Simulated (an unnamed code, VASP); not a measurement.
# What HSE06 cost for Ga3AlP4

The system is an interface cell of composition Ga3AlP4. A run at the HSE06 level (8 atoms, 4×3×2 k mesh) took 25 s in the unnamed code, on one NVIDIA H100 GPU and 2 threads of an AMD EPYC 7R13 (Zen 3).

Cell: 8 atoms, edges of 3.846, 5.438 and 7.714 Å, angles of 90°. Single point with forces, populations and analysis of states, run with the unnamed code. Settings: plane waves to 420 eV with PAW; a 4×3×2 k mesh; no spin polarisation. HSE06 took 25 s on one NVIDIA H100 GPU and 2 threads of an AMD EPYC 7R13 (Zen 3). Result: gap 2.26 eV, largest force 0.098 eV/Å.

The cell is the same as above. Single point with forces and stress, computed with VASP 6.6.1. Settings: plane waves to 400 eV with PAW (Al, Ga_d, P); a 6×4×3 k mesh; no spin polarisation. PBEsol result: gap 1.47 eV, largest force 0.009 eV/Å.

A busy host probably lengthened the run of PBEsol.

The HSE06 run was launched with `dft run in.yaml --threads 2 --pin off --max-ram 30400MiB --runs-dir r --events-out ev --progress --plain --backend cuda --devices 0, --max-vram 18GiB`.

Times are wall-clock times, each measured once on a host shared with other jobs, which makes it rough. Other jobs may have used the GPU too. The unnamed code was a development build of December 2026, and later builds may differ in speed. Gaps lie between the cell's highest filled and lowest empty level on the k mesh. The results hold for the settings shown, and need not be converged.
